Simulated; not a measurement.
# What PBEsol and CAM-B3LYP cost for C10H9N

C10H9N has 20 atoms, and is taken here with a charge of +1 and with spin multiplicity 2. A run at the CAM-B3LYP-D3(BJ)/aug-pcseg-2 level (713 basis functions) took 23 s, on one NVIDIA H100 GPU and 4 threads of an AMD EPYC 7R13 (Zen 3). Every run below took under a minute.

Neighbour distances: C–N 1.13 to 1.39 Å, C–C 1.36 to 1.54 Å, C–H 0.85 to 1.22 Å. The geometry need not be a minimum. Single point with forces, run with an electronic-structure code. Settings: aug-pcseg-2 (713 functions); unrestricted. CAM-B3LYP-D3(BJ) took 23 s on one NVIDIA H100 GPU and 4 threads of an AMD EPYC 7R13 (Zen 3). Result: energy −440.61658 hartree.

Another geometry was used too. Neighbour distances: C–N 1.26 to 1.30 Å, C–C 1.31 to 1.44 Å, C–H 1.04 to 1.05 Å. The geometry need not be a minimum. Single point, computed with an electronic-structure code. Settings: def2-TZVPD (488 functions); restricted open-shell. PBEsol took 12 s on one NVIDIA H100 GPU and 4 threads of an AMD EPYC 7R13 (Zen 3). Result: energy −438.61723 hartree.

The CAM-B3LYP-D3(BJ)/aug-pcseg-2 run was launched with `dft run in.yaml --threads 4 --pin off --events-out ev --progress --plain --max-ram 46080MiB --backend cuda --devices 0, --max-vram 37GiB`.

Each time is the wall time of a single run on a shared host, where other jobs can slow it. Other jobs may have used the GPU too. The times of the program are those of a development build of December 2026. Unless noted, its times include a search for a lower state from other starts. The results hold for the settings shown, and need not be converged.
